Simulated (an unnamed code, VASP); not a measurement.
# The cost of calculations on ZrSi7O16

The system is a supercell of composition ZrSi7O16. A run at the HSE06 level (24 atoms, 1×1×1 shifted k mesh) took 5.9 s in the unnamed code, on 8 threads of an Intel Xeon 6975P-C (Granite Rapids), building on an earlier run.

Cell: 24 atoms, edges of 8.726, 8.726 and 7.186 Å, angles of 65.7°, 65.7° and 48.6°, 15.27 Å³ per atom. Single points with forces, run with the unnamed code. Settings: a 1×1×1 shifted k mesh; no spin polarisation. Each run used 8 threads of an Intel Xeon 6975P-C (Granite Rapids).

| Method | Basis | Gap (eV) | Largest force (eV/Å) | Wall time | Notes |
| --- | --- | --- | --- | --- | --- |
| PBE | PAW (an earlier set), 550 eV | 5.86 | 0.015 | 1.4 s |  |
| r²SCAN | PAW (an earlier set), 500 eV | 6.46 | 0.407 | 1.8 s |  |
| HSE06 | PAW (an earlier set), 420 eV | 7.64 | 0.458 | 5.9 s | started from an earlier run; also populations and analysis of states |

No ratio to PBE is drawn for r²SCAN or HSE06, since the runs differ in settings.

The cell is the same as above. Single points with forces and stress, computed with VASP 6.6.1. Settings: no spin polarisation. Each run used 1 MPI rank on an Intel Xeon.

| Method | Basis | k mesh | Pressure (GPa) | Largest force (eV/Å) | Notes |
| --- | --- | --- | --- | --- | --- |
| PBE | PAW (O, Si, Zr_sv), 520 eV | 1×1×1 | 1.8 | 0.061 |  |
| r²SCAN | PAW (O, Si, Zr_sv), 580 eV | 1×1×1 shifted | −2.5 | 0.397 | symmetry off |
| HSE06 | PAW (O, Si, Zr_sv), 520 eV | 1×1×1 shifted | −3.1 | 0.459 | PRECFOCK = Fast; symmetry off |

The HSE06 (unnamed code) run was launched with `dft run input.yaml --threads 8 --pin off --max-ram 19783MiB --backend cpu --events-out ev --progress --plain --runs-dir out`.

Each time is the wall time of a single run on a host shared with other jobs, which makes it rough. The times of the unnamed code are those of a development build of December 2026. Gaps lie between the cell's highest filled and lowest empty level on the k mesh. The 1×1×1 mesh is coarse, and a denser one would cost more. Results belong to these settings; their convergence is not shown here.
